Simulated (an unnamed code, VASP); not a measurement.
# The cost of calculations on NaTi

The system is a crystal of composition NaTi. A run at the r²SCAN level (2 atoms, 6×6×6 k mesh) finished in 49 s in VASP, with 1 MPI rank on an AMD EPYC 7R43 (Zen 3).

Starting cell: 2 atoms, space group Pm-3m, edges of 3.526 Å, angles of 90°, 21.92 Å³ per atom. Relaxation of cell and atoms, run with the unnamed code. Further output: populations. Settings: plane waves to 420 eV with PAW; a 16×16×16 k mesh; spin-polarised; PBE. Result: relaxed volume 23.17 Å³/atom, no gap, net moment 1.45 μB.

Another cell: 2 atoms, space group Pm-3m, edges of 3.247 Å, angles of 90°, 17.11 Å³ per atom. Single point with fields on a grid, run with VASP 6.6.1. Settings: plane waves to 550 eV with PAW (Na_pv, Ti_sv); a 6×6×6 k mesh; no spin polarisation. r²SCAN took 49 s with 1 MPI rank on an AMD EPYC 7R43 (Zen 3). Result: no gap, pressure 14.7 GPa.

The time of r²SCAN includes a first step with PBE, which took 9.2 s.

Each step of the r²SCAN run was launched with `mpirun -np 1 vasp_std > vasp.out`.

Times are wall-clock times, each measured once on a host shared with other jobs, which makes it rough. The results hold for the settings shown, and need not be converged.
